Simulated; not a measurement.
# IrCuAl2 at 3 levels of theory: results, times and hardware

The system is a crystal of composition IrCuAl2. A run at the r²SCAN level (8 atoms, 8×8×8 k mesh) took 2.7 min, on 2 threads of an Arm Neoverse N1. Every run below took under five minutes.

Cell: 8 atoms, space group Cmme, edges of 4.759, 4.759 and 5.203 Å, angles of 90°, 90° and 115.6°, 13.28 Å³ per atom. Single points with forces and stress, computed with an electronic-structure code. Settings: no spin polarisation.

| Method | Basis | k mesh | Gap (eV) | Pressure (GPa) | Largest force (eV/Å) | Wall time | Hardware | Notes |
| --- | --- | --- | --- | --- | --- | --- | --- | --- |
| LDA | PAW, 500 eV | 8×8×8 | none | −5.3 | 0.071 | 2.0 min | 2 threads, Arm Neoverse N1 | also Bader charges and fields on a grid |
| PBE | PAW, 420 eV | 4×4×4 | none | 4.7 | 0.017 | 6.3 s | 1 thread, Arm Neoverse V2 |  |
| r²SCAN | PAW, 500 eV | 8×8×8 | none | 0.1 | 0.014 | 2.7 min | 2 threads, Arm Neoverse N1 | also Bader charges and fields on a grid |

No ratio to PBE is drawn for r²SCAN, since the runs differ in hardware and settings.

The r²SCAN run was launched with `dft run input.yaml --threads 2 --pin off --max-ram 4096MiB --backend cpu --events-out ev --progress --plain --runs-dir out`.

Times are wall-clock times, each measured once on a shared host, where other jobs can slow it. The times of the program are those of a development build of December 2026. Results belong to these settings; their convergence is not shown here.
